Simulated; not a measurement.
# Timings for Ba2CdS3: r²SCAN and PBE0

The system is a periodic cell of composition Ba2CdS3. A run at the PBE0 level (24 atoms, 2×4×2 k mesh) needed 6.8 min, on 6 threads of an AMD EPYC 9R14 (Zen 4). Every run below took under ten minutes.

Cell: 24 atoms, space group Pnma, edges of 8.989, 4.366 and 17.386 Å, angles of 90°, 28.43 Å³ per atom. Single points with forces, stress, DOS, Bader charges, populations and fields on a grid, run with an electronic-structure code. Settings: no spin polarisation. Hardware for each run: 6 threads of an AMD EPYC 9R14 (Zen 4).

| Method | Basis | k mesh | Gap (eV) | Pressure (GPa) | Largest force (eV/Å) | Wall time | Notes |
| --- | --- | --- | --- | --- | --- | --- | --- |
| r²SCAN | PAW (an earlier set), 500 eV | 4×6×2 | 2.64 | 0.0 | 0.008 | 2.4 min | also bands on a path |
| PBE0 | PAW (an earlier set), 420 eV | 2×4×2 | 3.85 | −0.3 | 0.034 | 6.8 min |  |

No cost ratio is given, since the runs differ in settings.

Starting cell: 24 atoms, space group Pnma, edges of 8.915, 4.336 and 17.244 Å, angles of 90°, 27.77 Å³ per atom. Relaxation of cell and atoms, computed with an electronic-structure code. Settings: plane waves to 500 eV with PAW (an earlier set); a 4×6×2 k mesh; no spin polarisation. r²SCAN took 3.5 min on 6 threads of an AMD EPYC 9R14 (Zen 4). Result: relaxed volume 28.43 Å³/atom, gap 2.64 eV.

The PBE0 run was launched with `dft run input.yaml --threads 6 --pin off --max-ram 14336MiB --backend cpu --events-out ev --progress --plain --runs-dir out`.

Times are wall-clock times, each measured once on a host shared with other jobs, which makes it rough. The times of the program are those of a development build of December 2026. Gaps are read on the k mesh, which can miss the band edges. Results belong to these settings; their convergence is not shown here.
